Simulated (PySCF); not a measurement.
# C6H8O at 3 levels of theory: results, times and hardware

C6H8O (SMILES C=CC1=C(CO)C1) has 15 atoms, and is taken here as neutral and with spin multiplicity 1. An NMR calculation at the HSE06 level (240 basis functions) finished in 2.2 min in PySCF, on 1 thread of an Arm Neoverse N1. Every run below took under five minutes.

Neighbour distances: C–O 1.41 Å, C–C 1.31 to 1.51 Å, O–H 0.96 Å, C–H 1.08 to 1.11 Å. NMR calculations with field gradients, run with PySCF 2.14.0 (with in-house routines). Settings: density fitting. Hardware for each run: 1 thread of an Arm Neoverse N1.

| Method | Basis | Mean C shielding (ppm) | Mean H shielding (ppm) | HOMO–LUMO gap (eV) | Wall time | Notes |
| --- | --- | --- | --- | --- | --- | --- |
| PBE | ANO-RCC-VDZP (138 functions) | 96.7 | 27.57 | 3.49 | 2.3 min | also a triplet excitation |
| HSE06 | Sadlej pVTZ (240 functions) | 100.7 | 28.04 | 4.54 | 2.2 min | also a triplet excitation |
| PBE0 | pcSseg-1 (159 functions) | 91.5 | 27.71 | 5.38 | 26 s |  |

No ratio to PBE/ANO-RCC-VDZP is drawn for HSE06 or PBE0/pcSseg-1, since the runs differ in settings.

Each time is the wall time of a single run on a host shared with other jobs, which makes it rough. The results hold for the settings shown, and need not be converged.
